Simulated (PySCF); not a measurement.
# C6H7F3Si at 2 levels of theory: results, times and hardware

C6H7F3Si (SMILES FC(F)=C(F)C=CC1C[SiH2]1) has 17 atoms, and is taken here as neutral and with spin multiplicity 1. An NMR calculation at the PBE0/pcSseg-1 level (212 basis functions) needed 58 s in PySCF, on 1 thread of an AMD EPYC 7R43 (Zen 3). Every run below took under five minutes.

Neighbour distances include: Si–C 1.85 to 1.89 Å, C–F 1.31 to 1.34 Å, C–C 1.34 to 1.54 Å, Si–H 1.48 Å. NMR calculations, run with PySCF 2.14.0 (with in-house routines). Settings: pcSseg-1 (212 functions); density fitting. Each one ran with 1 thread of an AMD EPYC 7R43 (Zen 3).
- PBE: 1.7 min; mean C shielding 84.8 ppm, mean H shielding 28.21 ppm, HOMO–LUMO gap 3.27 eV
- PBE0 (continuum solvent, cyclohexane): 58 s; mean C shielding 89.2 ppm, mean H shielding 28.24 ppm, HOMO–LUMO gap 5.08 eV

No cost ratio is given, since the runs differ in settings.

Each time is the wall time of a single run on a shared host, where other jobs can slow it. Results belong to these settings; their convergence is not shown here.
